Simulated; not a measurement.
# AlSiH4OF3: results and run times by method

AlSiH4OF3 (SMILES [F][Al-]([F])([F])[OH+][SiH3]) has 10 atoms, and is taken here as neutral and with spin multiplicity 3, which need not be its ground state. A run at the PBE0/def2-SVPD level (172 basis functions) took 40 s, on 2 threads of an Intel Xeon 6975P-C (Granite Rapids).

Neighbour distances include: Al–F 1.66 to 1.69 Å, Si–O 1.75 Å, Al–O 1.90 Å, Si–H 1.48 to 1.49 Å. Single point, run with an electronic-structure code. Settings: def2-SVPD (172 functions); unrestricted. PBE0 took 40 s on 2 threads of an Intel Xeon 6975P-C (Granite Rapids). Result: energy −908.07560 hartree.

Another geometry was used too. Neighbour distances include: Al–F 1.65 Å, Si–O 1.69 Å, Al–O 1.89 Å, Si–H 1.45 to 1.46 Å. Single point, run with an electronic-structure code. Settings: def2-SVP (112 functions); unrestricted; no search from other starts. r²SCAN-D4 took 3.9 s on 2 threads of an Intel Xeon 6975P-C (Granite Rapids). Result: energy −908.43157 hartree.

The PBE0/def2-SVPD run was launched with `dft run input.yaml --threads 2 --pin off --max-ram 5220MiB --events-out events.jsonl --progress --plain --runs-dir runs`.

Times are wall-clock times, each measured once on a host shared with other jobs, which makes it rough. The times of the program are those of a development build of December 2026. Unless noted, its times include a search for a lower state from other starts. The results hold for the settings shown, and need not be converged.
